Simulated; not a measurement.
# InH5SeO3: results and run times by method

InH5SeO3 (SMILES O[SeH+][InH-]([OH])[OH]) has 10 atoms, and is taken here as neutral and with spin multiplicity 1. A run at the CCSD(T)/def2-SVP level (125 basis functions) finished in 44 s, on 2 threads of an Arm Neoverse V2.

Neighbour distances include: In–Se 2.81 Å, In–O 2.01 to 2.07 Å, Se–O 1.77 Å, In–H 1.71 Å. Single points, computed with an electronic-structure code. Settings: core potential. Each one ran with 2 threads of an Arm Neoverse V2.

| Method | Basis | Energy (hartree) | Correlation energy (hartree) | Wall time | Notes |
| --- | --- | --- | --- | --- | --- |
| MP2 | def2-TZVPP (261 functions) | −2817.98246 | −1.32481 | 11 s | 16 frozen orbitals |
| CCSD(T) | def2-SVP (125 functions) | −2817.02210 | −0.97058 | 44 s | 16 frozen orbitals |

No cost ratio is given, since the runs differ in settings.

Another geometry was used too. Neighbour distances include: In–Se 2.74 Å, In–O 1.96 to 1.98 Å, Se–O 1.76 Å, In–H 1.67 Å. Single point, run with an electronic-structure code. Settings: def2-SVP (125 functions); no search from other starts; core potential. r²SCAN-D4 took 2.7 s on 2 threads of an Arm Neoverse V2. Result: energy −2819.83891 hartree, HOMO–LUMO gap 4.05 eV.

The CCSD(T)/def2-SVP run was launched with `dft run input.yaml --threads 2 --pin off --max-ram 5220MiB --events-out events.jsonl --progress --plain --runs-dir runs`.

Each time is the wall time of a single run on a host shared with other jobs, which makes it rough. The program was a development build of December 2026, and later builds may differ in speed. Unless noted, its times include a search for a lower state from other starts. Results belong to these settings; their convergence is not shown here.
